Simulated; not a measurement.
# Timings for C2H7GaO: PBE and B97

C2H7GaO has 11 atoms, and is taken here with a charge of +1 and with spin multiplicity 2. A run at the B97/def2-mTZVP level (119 basis functions) took 15 s, on 4 threads of an Intel Xeon Platinum 8488C (Sapphire Rapids). Every run below took under a minute.

Neighbour distances include: Ga–O 2.21 Å, Ga–C 2.01 Å, C–O 1.46 Å, C–C 1.51 Å. Single point, computed with an electronic-structure code. Settings: def2-SVPD (157 functions); unrestricted. PBE-D3(BJ)-ATM took 3.8 s on 4 threads of an Intel Xeon Platinum 8488C (Sapphire Rapids). Result: energy −2079.30906 hartree.

Another geometry was used too. Neighbour distances include: Ga–O 2.21 Å, Ga–C 2.04 Å, C–O 1.58 Å, C–C 1.51 Å. The geometry need not be a minimum. Single point with forces, run with an electronic-structure code. Settings: def2-mTZVP (119 functions); unrestricted. B97 took 15 s on 4 threads of an Intel Xeon Platinum 8488C (Sapphire Rapids). Result: energy −2080.02605 hartree.

The B97/def2-mTZVP run was launched with `dft run in.yaml --threads 4 --pin off --events-out ev --progress --plain --max-ram 10444MiB`.

Each time is the wall time of a single run on a host shared with other jobs, which makes it rough. The program was a development build of December 2026, and later builds may differ in speed. Unless noted, its times include a search for a lower state from other starts. The results hold for the settings shown, and need not be converged.
